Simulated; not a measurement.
# The cost of calculations on CPSSi

CPSSi (SMILES [Si]#SC#P) has 4 atoms, and is taken here as neutral and with spin multiplicity 2. A run at the r²SCAN-D4/def2-SVP level (68 basis functions) took 4.8 s, on 1 thread of an Arm Neoverse V1. Every run below took under ten seconds.

Neighbour distances: Si–S 2.24 Å, C–S 1.66 Å, C–P 1.57 Å. Single points, run with an electronic-structure code. Settings: unrestricted. Each one ran with 1 thread of an Arm Neoverse V1.

| Method | Basis | Energy (hartree) | Wall time | Notes |
| --- | --- | --- | --- | --- |
| r²SCAN-D4 | def2-SVP (68 functions) | −1066.59607 | 4.8 s | no search from other starts |
| HF | STO-3G (32 functions) | −1052.98212 | 0.84 s |  |

No cost ratio is given, since the runs differ in settings. ⟨S²⟩ of the unrestricted determinant reaches 1.64, against 0.75 for a pure spin state.

The r²SCAN-D4/def2-SVP run was launched with `dft run input.yaml --threads 1 --pin off --max-ram 2610MiB --events-out events.jsonl --progress --plain --runs-dir runs`.

Times are wall-clock times, each measured once on a host shared with other jobs, which makes it rough. The times of the program are those of a development build of December 2026. Unless noted, its times include a search for a lower state from other starts. Results belong to these settings; their convergence is not shown here.
